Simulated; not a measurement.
# Timings for CBeKO2: HF and r²SCAN

CBeKO2 has 5 atoms, and is taken here with a charge of +1 and with spin multiplicity 1. A run at the r²SCAN-D4/def2-SVP level (75 basis functions) finished in 2.7 s, on 1 thread of an Arm Neoverse V1.

Neighbour distances include: K–O 2.23 Å, K–Be 3.57 Å, C–O 1.11 Å, Be–O 1.34 Å. Single points, computed with an electronic-structure code. Each run used 1 thread of an Arm Neoverse V1.

| Method | Basis | Energy (hartree) | Wall time | Notes |
| --- | --- | --- | --- | --- |
| r²SCAN-D4 | def2-SVP (75 functions) | −802.70815 | 2.7 s | no search from other starts |
| HF | STO-3G (33 functions) | −792.59670 | 0.34 s |  |

No cost ratio is given, since the runs differ in settings.

The r²SCAN-D4/def2-SVP run was launched with `dft run input.yaml --threads 1 --pin off --max-ram 2610MiB --events-out events.jsonl --progress --plain --runs-dir runs`.

Each time is the wall time of a single run on a shared host, where other jobs can slow it. The times of the program are those of a development build of December 2026. Unless noted, its times include a search for a lower state from other starts. Results belong to these settings; their convergence is not shown here.
